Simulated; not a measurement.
The cost of calculations on Li3F2

Li3F2 has 5 atoms, and is taken here with a charge of +1 and with spin multiplicity 1. A run at the CCSD(T)/def2-TZVPP level (119 basis functions) took 4.9 s, on 4 threads of an Arm Neoverse V2, building on an earlier run.

Neighbour distances: Li–F 1.64 to 1.72 Å. Single points, run with an electronic-structure code. Settings: no search from other starts. Each one ran with 4 threads of an Arm Neoverse V2.

Method      Basis                       Energy (hartree)  Correlation energy (hartree)  HOMO–LUMO gap (eV)  Wall time  Notes
PBE-D4      def2-TZVP (104 functions)   −222.14445        –                             6.96                0.40 s     started from an earlier run
revPBE-D4   def2-TZVP (104 functions)   −222.33135        –                             6.72                0.45 s     started from an earlier run
r²SCAN-D4   def2-TZVP (104 functions)   −222.30894        –                             8.20                0.95 s     started from an earlier run
HF          6-31G (45 functions)        −221.30448        –                             15.73               0.10 s
BHLYP-D4    def2-TZVP (104 functions)   −222.33909        –                             11.69               0.60 s     started from an earlier run
HSE06-D4    def2-TZVP (104 functions)   −222.14465        –                             8.80                0.60 s     started from an earlier run
r²SCAN0-D4  def2-TZVP (104 functions)   −222.28056        –                             10.33               1.1 s      started from an earlier run
MP2         def2-TZVP (104 functions)   −222.03953        −0.63477                      –                   0.30 s     2 frozen orbitals; started from an earlier run
RPA@PBE     def2-TZVP (104 functions)   −222.36368        −0.98849                      –                   0.85 s     2 frozen orbitals; started from an earlier run
CCSD(T)     def2-TZVPP (119 functions)  −222.06758        −0.66203                      –                   4.9 s      2 frozen orbitals; started from an earlier run

No ratio to PBE-D4/def2-TZVP is drawn for the higher levels, because of different settings or a start from an earlier run.

The CCSD(T)/def2-TZVPP run was launched with:
    dft run in.yaml --threads 4 --pin off --events-out ev --progress --plain --max-ram 3916MiB

Times are wall-clock times, each measured once on a shared host, where other jobs can slow it. The program was a development build of December 2026, and later builds may differ in speed. The results hold for the settings shown, and need not be converged.
